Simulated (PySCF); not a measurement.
# What PBE and PBE0 cost for C5H11FSi

C5H11FSi (SMILES C[SiH]1CCCC1F) has 18 atoms, and is taken here as neutral and with spin multiplicity 1. An NMR calculation at the PBE0/pcSseg-1 level (181 basis functions) finished in 19 s in PySCF, on 1 thread of an AMD EPYC 9R45 (Zen 5).

Neighbour distances include: Si–C 1.89 to 1.93 Å, C–F 1.39 Å, C–C 1.52 to 1.53 Å, Si–H 1.47 Å. NMR calculations, computed with PySCF 2.14.0 (with in-house routines). Settings: density fitting.
- LDA (MINI, 50 functions): 4.9 s on 1 thread of an AMD EPYC 9R45 (Zen 5); mean C shielding 191.4 ppm, mean H shielding 28.86 ppm, HOMO–LUMO gap 6.79 eV
- PBE (6-31G*, 124 functions; also field gradients): 26 s on 1 thread of an Arm Neoverse V1; mean C shielding 159.7 ppm, mean H shielding 30.43 ppm, HOMO–LUMO gap 6.48 eV
- PBE0 (pcSseg-1, 181 functions; also field gradients and fields on a grid): 19 s on 1 thread of an AMD EPYC 9R45 (Zen 5); mean C shielding 153.8 ppm, mean H shielding 29.96 ppm, HOMO–LUMO gap 8.74 eV

No ratio to PBE/6-31G* is drawn for PBE0/pcSseg-1, since the runs differ in hardware and settings.

Each time is the wall time of a single run on a shared host, where other jobs can slow it. Results belong to these settings; their convergence is not shown here.
